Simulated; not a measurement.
# The cost of calculations on C5H3BClN

C5H3BClN (SMILES N#CC1=CC=C(Cl)B1) has 11 atoms, and is taken here as neutral and with spin multiplicity 1. A run at the r²SCAN-D4/def2-SVP level (131 basis functions) needed 1.5 s, on 2 threads of an Intel Xeon 6975P-C (Granite Rapids). Every run below took under ten seconds.

Neighbour distances include: C–Cl 1.71 Å, C–N 1.15 Å, C–C 1.34 to 1.47 Å, B–C 1.57 to 1.59 Å. Single points, computed with an electronic-structure code. Hardware for each run: 2 threads of an Intel Xeon 6975P-C (Granite Rapids).

| Method | Basis | Energy (hartree) | HOMO–LUMO gap (eV) | Wall time | Notes |
| --- | --- | --- | --- | --- | --- |
| r²SCAN-D4 | def2-SVP (131 functions) | −731.52261 | 1.38 | 1.5 s | no search from other starts |
| HF | STO-3G (47 functions) | −721.37446 | – | 0.20 s |  |

No cost ratio is given, since the runs differ in settings.

The r²SCAN-D4/def2-SVP run was launched with `dft run input.yaml --threads 2 --pin off --max-ram 5220MiB --events-out events.jsonl --progress --plain --runs-dir runs`.

Times are wall-clock times, each measured once on a shared host, where other jobs can slow it. The program was a development build of December 2026, and later builds may differ in speed. Unless noted, its times include a search for a lower state from other starts. The results hold for the settings shown, and need not be converged.
